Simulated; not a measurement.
# What HF and r²SCAN cost for C2HGeNa

C2HGeNa (SMILES [Na][C]#[C][GeH]) has 5 atoms, and is taken here as neutral and with spin multiplicity 1. A run at the r²SCAN-D4/def2-SVP level (80 basis functions) finished in 5.2 s, on 1 thread of an Intel Xeon at 2.5 GHz (Skylake/Cascade Lake).

Neighbour distances: Ge–C 1.93 Å, Na–C 2.18 Å, C–C 1.22 Å, Ge–H 1.67 Å. Single points, run with an electronic-structure code. Each run used 1 thread of an Intel Xeon at 2.5 GHz (Skylake/Cascade Lake).

| Method | Basis | Energy (hartree) | Wall time | Notes |
| --- | --- | --- | --- | --- |
| r²SCAN-D4 | def2-SVP (80 functions) | −2315.54010 | 5.2 s | no search from other starts |
| HF | STO-3G (38 functions) | −2286.84353 | 1.2 s |  |

No cost ratio is given, since the runs differ in settings.

The r²SCAN-D4/def2-SVP run was launched with `dft run input.yaml --threads 1 --pin off --max-ram 2610MiB --events-out events.jsonl --progress --plain --runs-dir runs`.

Times are wall-clock times, each measured once on a host shared with other jobs, which makes it rough. The times of the program are those of a development build of December 2026. Unless noted, its times include a search for a lower state from other starts. The results hold for the settings shown, and need not be converged.
